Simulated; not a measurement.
# How long does PBE0 take for Ga4N4?

Ga4N4 has 8 atoms, and is taken here as neutral and with spin multiplicity 3, which need not be its ground state. A run at the PBE0-D4/def2-SVP level (184 basis functions) needed 23 s, on 4 threads of an Arm Neoverse V1.

Neighbour distances: Ga–N 2.13 to 2.41 Å, N–N 1.29 to 1.34 Å. Single points, computed with an electronic-structure code. Settings: def2-SVP (184 functions); unrestricted; no search from other starts. Each run used 4 threads of an Arm Neoverse V1.

| Method | Energy (hartree) | Wall time | Notes |
| --- | --- | --- | --- |
| PBE-D4 | −7915.82681 | 27 s | started from an earlier run |
| r²SCAN-D4 | −7917.03805 | 34 s | started from an earlier run |
| PBE0-D4 | −7915.93062 | 23 s |  |

No ratio to PBE-D4 is drawn for r²SCAN-D4 or PBE0-D4, because of different settings or a start from an earlier run.

The PBE0-D4 run was launched with `dft run in.yaml --threads 4 --pin off --events-out ev --progress --plain --max-ram 4787MiB`.

Times are wall-clock times, each measured once on a shared host, where other jobs can slow it. The times of the program are those of a development build of December 2026. The results hold for the settings shown, and need not be converged.
